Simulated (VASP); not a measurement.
# CaLaN2 at 2 levels of theory: results, times and hardware

The system is a periodic cell of composition CaLaN2. A run at the r²SCAN level (4 atoms, 2×2×2 shifted k mesh) finished in 52 s in VASP, with 1 MPI rank on an Intel Xeon. Every run below took under a minute.

Cell: 4 atoms, space group P1, edges of 4.005, 4.006 and 3.884 Å, angles of 91.5°, 87.7° and 89.7°, 15.56 Å³ per atom. Single points with forces, stress and fields on a grid, run with VASP 6.6.1. Settings: a 2×2×2 shifted k mesh; no spin polarisation.

| Method | Basis | Gap (eV) | Pressure (GPa) | Largest force (eV/Å) | Wall time | Hardware |
| --- | --- | --- | --- | --- | --- | --- |
| PBE | PAW (Ca_sv, La, N), 600 eV | none | 0.7 | 0.928 | 11 s | 1 MPI rank, AMD EPYC 9R14 (Zen 4) |
| r²SCAN | PAW (Ca_sv, La, N), 660 eV | none | −1.1 | 1.010 | 52 s | 1 MPI rank, Intel Xeon |

No cost ratio is given, since the runs differ in hardware and settings. The forces show that the atoms are well away from equilibrium. The time of r²SCAN includes a first step with PBE, which took 15 s.

Each step of the r²SCAN run was launched with `mpirun -np 1 vasp_std > vasp.out`.

Times are wall-clock times, each measured once on a shared host, where other jobs can slow it. The 2×2×2 mesh is coarse, and a denser one would cost more. The results hold for the settings shown, and need not be converged.
